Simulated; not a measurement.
# Timings for Li4Ti3O8: PBE and r²SCAN

The system is a crystal of composition Li4Ti3O8. A run at the r²SCAN level (15 atoms, 5×5×5 k mesh) took 29 s, on 1 thread of an AMD EPYC 7R43 (Zen 3).

Cell: 15 atoms, space group R-3m, edges of 5.888 Å, angles of 60.2°, 9.67 Å³ per atom. Single points with forces, stress, populations and field gradients, computed with an electronic-structure code. Settings: a 5×5×5 k mesh; no spin polarisation. Each run used 1 thread of an AMD EPYC 7R43 (Zen 3).
- PBE (plane waves to 420 eV with PAW): 15 s; gap 1.83 eV, pressure −1.9 GPa, largest force 0.191 eV/Å
- r²SCAN (plane waves to 500 eV with PAW; also fields on a grid): 29 s; gap 2.16 eV, pressure −6.1 GPa, largest force 0.428 eV/Å

No ratio is drawn from the two times, since the runs differ in settings.

The r²SCAN run was launched with `dft run input.yaml --threads 1 --pin off --max-ram 2560MiB --backend cpu --events-out ev --progress --plain --runs-dir out`.

Each time is the wall time of a single run on a shared host, where other jobs can slow it. The times of the program are those of a development build of December 2026. Gaps are read on the k mesh, which can miss the band edges. Results belong to these settings; their convergence is not shown here.
